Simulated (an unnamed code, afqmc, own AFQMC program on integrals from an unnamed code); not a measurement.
# The cost of calculations on AlGe

AlGe has 2 atoms, and is taken here as neutral and with spin multiplicity 2. A run at the full CI/cc-pVDZ level (45 basis functions) needed 4.8 min in the unnamed code, on 1 thread of an Arm Neoverse V1.

No bond of normal length joins Ge and Al, which come within 3.41 Å. The geometry need not be a minimum. Single points, run with the unnamed code. Each run used 1 thread of an Arm Neoverse V1.

| Method | Basis | Energy (hartree) | Correlation energy (hartree) | Dipole (D) | Wall time | Notes |
| --- | --- | --- | --- | --- | --- | --- |
| BLYP | cc-pVDZ (45 functions) | −2319.37009 | – | – | 14 s | unrestricted |
| PBE | cc-pVDZ (45 functions) | −2318.84651 | – | – | 14 s | unrestricted |
| r²SCAN | cc-pVDZ (45 functions) | −2319.24949 | – | 2.33 | 39 s | unrestricted; also forces |
| HF | cc-pVDZ (45 functions) | −2317.18085 | – | – | 6.5 s | unrestricted |
| B3LYP | cc-pVDZ (45 functions) | −2319.36301 | – | – | 17 s | unrestricted |
| PBE0 | cc-pVDZ (45 functions) | −2318.91539 | – | 2.39 | 13 s | unrestricted; also forces |
| ωB97M-V | cc-pVDZ (45 functions) | −2319.16253 | – | 3.27 | 54 s | unrestricted; also forces |
| B2PLYP | cc-pVDZ (45 functions) | −2318.75648 | – | – | 14 s | 19 frozen orbitals; unrestricted |
| MP2 | def2-SVPD (62 functions) | −2316.94477 | −0.07914 | – | 25 s | 19 frozen orbitals; unrestricted; also forces |
| RPA@PBE | cc-pVDZ (45 functions) | −2317.36431 | −0.22015 | – | 16 s | 19 frozen orbitals; unrestricted |
| MRCISD+Q(3,3) | cc-pVDZ (45 functions) | −2317.30107 | – | – | 8.5 s | frozen core; restricted open-shell |
| CCSD(T) | cc-pVDZ (45 functions) | −2317.29704 | −0.13800 | – | 20 s | 19 frozen orbitals; restricted open-shell; also forces |
| CCSDT(Q) | cc-pVDZ (45 functions) | −2317.29944 | −0.14041 | – | 27 s | 19 frozen orbitals; restricted open-shell |
| full CI | cc-pVDZ (45 functions) | −2317.29961 | – | – | 4.8 min | 19 frozen orbitals; restricted open-shell |

No ratio to PBE/cc-pVDZ is drawn for the higher levels, because of different settings or searches for a lower state. ⟨S²⟩ of the unrestricted determinant reaches 1.81, against 0.75 for a pure spin state. CCSDT(Q)/cc-pVDZ lies 2.40 millihartree below CCSD(T)/cc-pVDZ.

Another geometry was used too. Neighbour distances: Al–Ge 2.45 Å. Single points, run with afqmc (an in-house AFQMC program). Settings: restricted open-shell; 7 correlated electrons; integrals made beforehand.

| Method | Basis | Energy (hartree) | Hardware | Notes |
| --- | --- | --- | --- | --- |
| AFQMC/HF | 6-31G (40 functions) | −2316.92233 | 1 × NVIDIA H100 + 2 threads, AMD EPYC 7R13 (Zen 3) | phaseless, with the HF trial state; statistical error 0.77 millihartree |
| AFQMC/HF | cc-pVDZ (45 functions) | −2317.30485 | 1 thread, Intel Xeon Platinum 8375C (Ice Lake) | phaseless, with the HF trial state; statistical error 1.46 millihartree |

The geometry is the same as just above. Single points, run with the unnamed code.

| Method | Basis | Energy (hartree) | Wall time | Hardware | Notes |
| --- | --- | --- | --- | --- | --- |
| PBE | cc-pVTZ (77 functions) | −2318.95585 | 21 s | 1 thread, Arm Neoverse V1 | unrestricted |
| full CI | 6-31G (40 functions) | −2316.93401 | 18 s | 1 × NVIDIA H100 + 1 thread, AMD EPYC 7R13 (Zen 3) | 19 frozen orbitals; restricted open-shell |

No ratio is drawn from the two times, since the runs differ in hardware and settings. ⟨S²⟩ of the unrestricted determinant reaches 1.77, against 0.75 for a pure spin state.

The full CI/cc-pVDZ run was launched with `dft run in.yaml --threads 1 --pin off --events-out ev --progress --plain --max-ram 2393MiB`.

Each time is the wall time of a single run on a host shared with other jobs, which makes it rough. Other jobs may have used the GPU too. The unnamed code was a development build of December 2026, and later builds may differ in speed. Unless noted, its times include a search for a lower state from other starts. The results hold for the settings shown, and need not be converged.
